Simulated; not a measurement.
# BSiH5ClF at 2 levels of theory: results, times and hardware

BSiH5ClF has 9 atoms, and is taken here as neutral and with spin multiplicity 1. A geometry optimisation at the B3LYP/6-31G* level (78 basis functions) finished in 52 s, on 1 thread of an Arm Neoverse V1.

Neighbour distances at the start include: B–Cl 1.78 Å, B–Si 1.98 Å, B–F 1.32 Å, Si–H 1.49 Å. No bond of normal length joins BSiH3ClF and H2, which come within 2.40 Å. Geometry optimisation, computed with an electronic-structure code. Settings: 6-31G* (78 functions). B3LYP took 52 s on 1 thread of an Arm Neoverse V1. Result: energy −877.44642 hartree, dipole 0.80 D.

Neighbour distances at the start include: B–Cl 1.77 Å, B–Si 1.98 Å, B–F 1.31 Å, Si–H 1.48 to 1.49 Å. No bond of normal length joins BSiH3ClF and H2, which come within 2.40 Å. Geometry optimisation, run with an electronic-structure code. Settings: def2-SVP (89 functions). HF took 33 s on 1 thread of an Arm Neoverse V2. Result: energy −875.18299 hartree, dipole 0.93 D.

The B3LYP/6-31G* run was launched with `dft run input.yaml --threads 1 --pin off --max-ram 2048MiB --backend cpu --events-out ev --progress --plain --runs-dir out`.

Times are wall-clock times, each measured once on a shared host, where other jobs can slow it. The program was a development build of December 2026, and later builds may differ in speed. Unless noted, its times include a search for a lower state from other starts. Results belong to these settings; their convergence is not shown here.
